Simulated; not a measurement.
# What PBE and PBE0 cost for NaLi18

NaLi18 has 19 atoms, and is taken here as neutral and with spin multiplicity 2. A run at the PBE0/def2-SVP level (177 basis functions) took 2.8 min, on 4 threads of an Arm Neoverse V1, building on an earlier run. Every run below took under five minutes.

Neighbour distances: Na–Li 3.13 to 3.25 Å, Li–Li 2.95 to 3.20 Å. Single points, run with an electronic-structure code. Settings: unrestricted; no search from other starts; started from an earlier run. Hardware for each run: 4 threads of an Arm Neoverse V1.

| Method | Basis | Energy (hartree) | Wall time |
| --- | --- | --- | --- |
| PBE | def2-TZVP (284 functions) | −297.19358 | 46 s |
| r²SCAN | def2-TZVP (284 functions) | −297.56965 | 3.8 min |
| HF | def2-TZVP (284 functions) | −295.90106 | 2.0 min |
| PBE0 | def2-SVP (177 functions) | −297.09394 | 2.8 min |

No ratio to PBE/def2-TZVP is drawn for r²SCAN/def2-TZVP or PBE0/def2-SVP, because of different settings or a start from an earlier run. ⟨S²⟩ of the unrestricted determinant reaches 4.61, against 0.75 for a pure spin state.

The PBE0/def2-SVP run was launched with `dft run in.yaml --threads 4 --pin off --events-out ev --progress --plain --max-ram 4787MiB`.

Each time is the wall time of a single run on a host shared with other jobs, which makes it rough. The program was a development build of December 2026, and later builds may differ in speed. Results belong to these settings; their convergence is not shown here.
